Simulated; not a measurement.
# Ga15As15Cl: results and run times by method

The system is a supercell of composition Ga15As15Cl with a charge of +1 per cell. A run at the HSE06 level (31 atoms, 1×1×1 shifted k mesh) needed 2.5 min, on 8 threads of an Intel Xeon 6975P-C (Granite Rapids), building on an earlier run. Every run below took under five minutes.

Cell: 31 atoms, edges of 9.812 Å, angles of 109.5°, 23.46 Å³ per atom. Single points with forces, run with an electronic-structure code. Settings: a 1×1×1 shifted k mesh; spin-polarised; total moment held. Each run used 8 threads of an Intel Xeon 6975P-C (Granite Rapids).

| Method | Basis | Gap (eV) | Largest force (eV/Å) | Net moment (μB) | Wall time | Notes |
| --- | --- | --- | --- | --- | --- | --- |
| LDA | PAW (an earlier set), 420 eV | 0.22 | 0.274 | 2.00 | 8.1 s |  |
| PBE | PAW (an earlier set), 550 eV | 0.31 | 0.019 | 2.00 | 12 s |  |
| r²SCAN | PAW (an earlier set), 500 eV | 0.54 | 0.330 | 2.00 | 19 s |  |
| HSE06 | PAW (an earlier set), 420 eV | – | 0.255 | – | 2.5 min | started from an earlier run; also populations, field gradients and analysis of states |

No ratio to PBE is drawn for r²SCAN or HSE06, since the runs differ in settings. At one k point in this cell, the results of HSE06 may be off.

The HSE06 run was launched with `dft run input.yaml --threads 8 --pin off --max-ram 18841MiB --backend cpu --events-out ev --progress --plain --runs-dir out`.

Times are wall-clock times, each measured once on a shared host, where other jobs can slow it. The program was a development build of December 2026, and later builds may differ in speed. With spin, its times can include a search for a lower state. Gaps lie between the cell's highest filled and lowest empty level on the k mesh. The 1×1×1 mesh is coarse, and a denser one would cost more. Results belong to these settings; their convergence is not shown here.
